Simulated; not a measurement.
# C3AlN3S3 at 3 levels of theory: results, times and hardware

C3AlN3S3 has 10 atoms, and is taken here with a charge of −1 and with spin multiplicity 2. A run at the HSE06-D4/def2-TZVPD level (403 basis functions) took 4.9 s, on one NVIDIA H100 GPU and 2 threads of an AMD EPYC 7R13 (Zen 3), building on an earlier run. Every run below took under a minute.

Neighbour distances: C–S 1.58 Å, Al–N 1.76 Å, C–N 1.20 Å. Single points, computed with an electronic-structure code. Settings: def2-TZVPD (403 functions); unrestricted; no search from other starts. Each run used one NVIDIA H100 GPU and 2 threads of an AMD EPYC 7R13 (Zen 3).
- PBE-D4 (started from an earlier run): 5.5 s; energy −1715.00194 hartree
- HSE06-D4 (started from an earlier run): 4.9 s; energy −1715.05110 hartree
- PBE0-D4: 10 s; energy −1715.09118 hartree

No ratio to PBE-D4 is drawn for HSE06-D4 or PBE0-D4, because of different settings or a start from an earlier run. The highest filled level lies above zero in at least one run, where the extra charge is then held only by the finite basis.

The HSE06-D4 run was launched with `dft run in.yaml --threads 2 --pin off --events-out ev --progress --plain --max-ram 22528MiB --backend cuda --devices 0, --max-vram 18GiB`.

Times are wall-clock times, each measured once on a host shared with other jobs, which makes it rough. Other jobs may have used the GPU too. The times of the program are those of a development build of December 2026. Results belong to these settings; their convergence is not shown here.
